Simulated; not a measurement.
# CH2ClGeSi at 2 levels of theory: results, times and hardware

CH2ClGeSi (SMILES [Cl][Ge]1=[Si+][CH2]1) has 6 atoms, and is taken here with a charge of +1 and with spin multiplicity 3, which need not be its ground state. A run at the r²SCAN-D4/def2-SVP level (92 basis functions) finished in 4.8 s, on 2 threads of an Arm Neoverse V2. Every run below took under ten seconds.

Neighbour distances include: Ge–Cl 2.11 Å, Ge–Si 2.66 Å, Ge–C 2.26 Å, Si–C 1.93 Å. Single points, run with an electronic-structure code. Settings: unrestricted. Each one ran with 2 threads of an Arm Neoverse V2.

| Method | Basis | Energy (hartree) | Wall time | Notes |
| --- | --- | --- | --- | --- |
| r²SCAN-D4 | def2-SVP (92 functions) | −2865.04722 | 4.8 s | no search from other starts |
| HF | STO-3G (43 functions) | −2830.27632 | 1.4 s |  |

No ratio is drawn from the two times, since the runs differ in settings.

The r²SCAN-D4/def2-SVP run was launched with `dft run input.yaml --threads 2 --pin off --max-ram 4350MiB --events-out events.jsonl --progress --plain --runs-dir runs`.

Each time is the wall time of a single run on a shared host, where other jobs can slow it. The program was a development build of December 2026, and later builds may differ in speed. Unless noted, its times include a search for a lower state from other starts. The results hold for the settings shown, and need not be converged.
